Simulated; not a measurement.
TaH3O4 at 3 levels of theory: results, times and hardware

TaH3O4 has 8 atoms, and is taken here with a charge of +1 and with spin multiplicity 2. A run at the PBE0-D4/def2-TZVP level (182 basis functions) took 4.1 s, on 4 threads of an Arm Neoverse V1, building on an earlier run. Every run below took under ten seconds.

Neighbour distances: Ta–O 1.90 to 1.94 Å, O–O 1.48 Å, Ta–H 1.78 Å, O–H 0.97 Å. Single points, computed with an electronic-structure code. Settings: def2-TZVP (182 functions); unrestricted; no search from other starts; core potential; started from an earlier run. Each run used 4 threads of an Arm Neoverse V1.

Method     Energy (hartree)  Wall time
PBE-D4     −359.34340        3.8 s
r²SCAN-D4  −359.49317        7.0 s
PBE0-D4    −359.25988        4.1 s

No ratio to PBE-D4 is drawn for r²SCAN-D4 or PBE0-D4, because of a start from an earlier run.

The PBE0-D4 run was launched with:
    dft run in.yaml --threads 4 --pin off --events-out ev --progress --plain --max-ram 3916MiB

Times are wall-clock times, each measured once on a shared host, where other jobs can slow it. The times of the program are those of a development build of December 2026. Results belong to these settings; their convergence is not shown here.
